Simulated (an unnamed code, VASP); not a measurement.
The cost of calculations on ScAl3C3

The system is a crystal of composition ScAl3C3. A run at the r²SCAN level (14 atoms, 11×11×2 k mesh) needed 15 min in VASP, with 1 MPI rank on an Intel Xeon 6975P-C (Granite Rapids).

Cell: 14 atoms, space group P6_3/mmc, edges of 3.345, 3.345 and 16.723 Å, angles of 90°, 90° and 120°, 11.58 Å³ per atom. Single points with forces, stress and field gradients, run with VASP 6.6.1. Settings: an 11×11×2 k mesh; no spin polarisation. Hardware for each run: 1 MPI rank on an Intel Xeon 6975P-C (Granite Rapids).

Method  Basis                       Gap (eV)  Pressure (GPa)  Largest force (eV/Å)  Wall time
PBE     PAW (Al, C, Sc_sv), 520 eV  0.06      2.4             0.153                 4.4 min
r²SCAN  PAW (Al, C, Sc_sv), 580 eV  0.32      0.0             0.013                 15 min

No cost ratio is given, since the runs differ in settings. The time of r²SCAN includes a first step with PBE, which took 3.2 min. A busy host probably lengthened the run of r²SCAN.

Starting cell: 14 atoms, space group P6_3/mmc, edges of 3.355, 3.355 and 16.776 Å, angles of 90°, 90° and 120°, 11.68 Å³ per atom. Relaxation of cell and atoms, computed with the unnamed code. Settings: plane waves to 500 eV with PAW (an earlier set); an 11×11×2 k mesh; no spin polarisation. r²SCAN result: relaxed volume 11.58 Å³/atom, gap 0.32 eV.

Each step of the r²SCAN (VASP) run was launched with:
    mpirun -np 1 vasp_std > vasp.out

Times are wall-clock times, each measured once on a shared host, where other jobs can slow it. Gaps are read on the k mesh, which can miss the band edges. The results hold for the settings shown, and need not be converged.
